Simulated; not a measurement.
Zn5Te4: results and run times by method

Zn5Te4 has 9 atoms, and is taken here as neutral and with spin multiplicity 1. A run at the PBE0-D4/def2-SVP level (259 basis functions) needed 32 s, on 4 threads of an Intel Xeon at 2.5 GHz, building on an earlier run. Every run below took under a minute.

Neighbour distances: Te–Te 2.84 Å, Zn–Te 2.51 to 2.83 Å, Zn–Zn 2.41 to 3.05 Å. Single points, run with an electronic-structure code. Settings: def2-SVP (259 functions); no search from other starts; core potential; started from an earlier run. Each run used 4 threads of an Intel Xeon at 2.5 GHz.

Method     Energy (hartree)  HOMO–LUMO gap (eV)  Dipole (D)  Wall time  Notes
PBE-D4     −9966.70719       1.25                3.45        15 s       also forces
r²SCAN-D4  −9968.42458       1.44                –           25 s
PBE0-D4    −9966.90792       2.64                –           32 s

No ratio to PBE-D4 is drawn for r²SCAN-D4 or PBE0-D4, since the runs differ in settings.

The PBE0-D4 run was launched with:
    dft run in.yaml --threads 4 --pin off --events-out ev --progress --plain --max-ram 6963MiB

Each time is the wall time of a single run on a shared host, where other jobs can slow it. The times of the program are those of a development build of December 2026. Results belong to these settings; their convergence is not shown here.
